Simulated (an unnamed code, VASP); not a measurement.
# Timings for Zn4Se3S: HSE06 and more

The system is an interface cell of composition Zn4Se3S. A run at the HSE06 level (8 atoms, 4×4×1 k mesh) took 6.5 s in the unnamed code, on one NVIDIA GB300 GPU and 8 threads of an Arm Neoverse V2.

Cell: 8 atoms, edges of 3.983, 3.983 and 10.953 Å, angles of 90°. Single points with forces, populations and analysis of states, run with the unnamed code. Settings: a 4×4×1 k mesh; no spin polarisation. Hardware for each run: one NVIDIA GB300 GPU and 8 threads of an Arm Neoverse V2.

| Method | Basis | Gap (eV) | Largest force (eV/Å) | Wall time |
| --- | --- | --- | --- | --- |
| r²SCAN | PAW, 500 eV | 2.02 | 0.007 | 1.8 s |
| HSE06 | PAW, 420 eV | 2.61 | 0.017 | 6.5 s |

No ratio is drawn from the two times, since the runs differ in settings.

The cell is the same as above. Single points with forces, stress and fields on a grid, run with VASP 6.6.1. Settings: no spin polarisation. Hardware for each run: 1 MPI rank on an AMD EPYC (Zen 5).

| Method | Basis | k mesh | Gap (eV) | Largest force (eV/Å) |
| --- | --- | --- | --- | --- |
| PBEsol | PAW (S, Se, Zn), 400 eV | 6×6×2 | 1.34 | 0.008 |
| r²SCAN | PAW (S, Se, Zn), 440 eV | 4×4×1 | 2.03 | 0.008 |

Each step of the r²SCAN (VASP) run was launched with `mpirun -np 1 vasp_std > vasp.out`.

Times are wall-clock times, each measured once on a shared host, where other jobs can slow it. Other jobs may have used the GPU too. The unnamed code was a development build of December 2026, and later builds may differ in speed. Gaps lie between the cell's highest filled and lowest empty level on the k mesh. The results hold for the settings shown, and need not be converged.
